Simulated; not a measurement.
The cost of calculations on Sn6H12

Sn6H12 has 18 atoms, and is taken here with a charge of +1 and with spin multiplicity 2. A run at the PBE0-D4/def2-TZVP level (372 basis functions) took 32 s, on 4 threads of an Intel Xeon Platinum 8581C (Emerald Rapids). Every run below took under a minute.

Neighbour distances: Sn–Sn 2.81 to 2.82 Å, Sn–H 1.73 to 1.74 Å. Single points, run with an electronic-structure code. Settings: def2-TZVP (372 functions); unrestricted; no search from other starts; core potential. Each run used 4 threads of an Intel Xeon Platinum 8581C (Emerald Rapids).

Method   Energy (hartree)  Wall time  Notes
PBE-D4   −1292.73552       8.5 s      started from an earlier run
PBE0-D4  −1292.80001       32 s

No cost ratio is given, since the runs differ in settings.

The PBE0-D4 run was launched with:
    dft run in.yaml --threads 4 --pin off --events-out ev --progress --plain --max-ram 6963MiB

Each time is the wall time of a single run on a host shared with other jobs, which makes it rough. The program was a development build of December 2026, and later builds may differ in speed. The results hold for the settings shown, and need not be converged.
